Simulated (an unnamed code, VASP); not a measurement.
# How long does r²SCAN take for TiC?

The system is a crystal of composition TiC. A relaxation of cell and atoms at the r²SCAN level (2 atoms, 6×6×6 k mesh) needed 3.4 min in VASP, with 1 MPI rank on an Intel Xeon.

Starting cell: 2 atoms, space group Cmmm, edges of 2.855, 2.855 and 2.867 Å, angles of 90°, 90° and 113.6°, 10.71 Å³ per atom. Relaxation of cell and atoms, run with VASP 6.6.1. Settings: plane waves to 660 eV with PAW (C, Ti_sv); a 6×6×6 k mesh; no spin polarisation. r²SCAN took 3.4 min with 1 MPI rank on an Intel Xeon. Result: relaxed volume 10.71 Å³/atom, no gap.

The time of r²SCAN includes a first relaxation with PBE, which took 1.8 min.

Starting cell: 8 atoms, space group Cmmm, edges of 3.283, 6.910 and 3.777 Å, angles of 90°, 10.71 Å³ per atom. Relaxation of cell and atoms, computed with the unnamed code. Settings: plane waves to 420 eV with PAW; a 6×4×6 k mesh; no spin polarisation; PBEsol. Result: relaxed volume 10.20 Å³/atom, no gap.

Each step of the r²SCAN run was launched with `mpirun -np 1 vasp_std > vasp.out`.

Each time is the wall time of a single run on a host shared with other jobs, which makes it rough. The results hold for the settings shown, and need not be converged.
